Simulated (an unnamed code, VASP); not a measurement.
TiTaN3: results and run times by method

The system is a crystal of composition TiTaN3. A relaxation of cell and atoms at the r²SCAN+rVV10 level (5 atoms, 6×6×6 k mesh) finished in 6.9 min in VASP, with 1 MPI rank on an AMD EPYC (Zen 5).

Starting cell: 5 atoms, space group Pm-3m, edges of 3.774 Å, angles of 90°, 10.75 Å³ per atom. Relaxation of cell and atoms, computed with VASP 6.6.1. Settings: plane waves to 660 eV with PAW (N, Ta_pv, Ti_sv); a 6×6×6 k mesh; no spin polarisation. r²SCAN+rVV10 took 6.9 min with 1 MPI rank on an AMD EPYC (Zen 5). Result: relaxed volume 10.92 Å³/atom, no gap.

The time of r²SCAN+rVV10 includes a first relaxation with PBE, which took 63 s.

Starting cell: 5 atoms, space group Pm-3m, edges of 3.865 Å, angles of 90°, 11.55 Å³ per atom. Relaxation of cell and atoms, computed with the unnamed code. Further output: populations. Settings: plane waves to 420 eV with PAW; a 4×4×4 k mesh; spin-polarised; PBE. Result: relaxed volume 11.06 Å³/atom, no gap.

Each step of the r²SCAN+rVV10 run was launched with:
    mpirun -np 1 vasp_std > vasp.out

Times are wall-clock times, each measured once on a host shared with other jobs, which makes it rough. Some runs may not have reached the lowest state. Results belong to these settings; their convergence is not shown here.
